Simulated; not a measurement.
What PBE and CCSD(T) cost for TaCl5

TaCl5 has 6 atoms, and is taken here with a charge of −1 and with spin multiplicity 2. A run at the CCSD(T)/def2-SVP level (122 basis functions) took 34 s, on 8 threads of an Arm Neoverse V1. Every run below took under a minute.

Neighbour distances: Ta–Cl 2.36 to 2.44 Å. Single points, computed with an electronic-structure code. Settings: def2-SVP (122 functions); unrestricted; core potential. Each one ran with 8 threads of an Arm Neoverse V1.

Method   Energy (hartree)  Correlation energy (hartree)  Wall time  Notes
BLYP     −2357.63571       –                             8.4 s
PBE      −2356.77322       –                             8.4 s
r²SCAN   −2357.58923       –                             20 s
HF       −2353.56111       –                             6.6 s
B3LYP    −2357.77153       –                             6.6 s
PBE0-D4  −2356.93235       –                             6.9 s
ωB97M-V  −2357.50724       –                             27 s
B2PLYP   −2356.79551       –                             9.6 s      25 frozen orbitals
MP2      −2354.46958       −0.90847                      7.8 s      25 frozen orbitals
RPA@PBE  −2354.91464       −1.43390                      11 s       25 frozen orbitals
CCSD(T)  −2354.54461       −0.98350                      34 s       25 frozen orbitals

No ratio to PBE is drawn for the higher levels, because of different settings or searches for a lower state. MP2 gives 92 % of the correlation energy of CCSD(T).

The CCSD(T) run was launched with:
    dft run molecule.yaml --threads 8 --pin off --max-ram 17400MiB --events-out events.jsonl --progress --plain --runs-dir runs

Times are wall-clock times, each measured once on a host shared with other jobs, which makes it rough. The times of the program are those of a development build of December 2026. Unless noted, its times include a search for a lower state from other starts. Results belong to these settings; their convergence is not shown here.
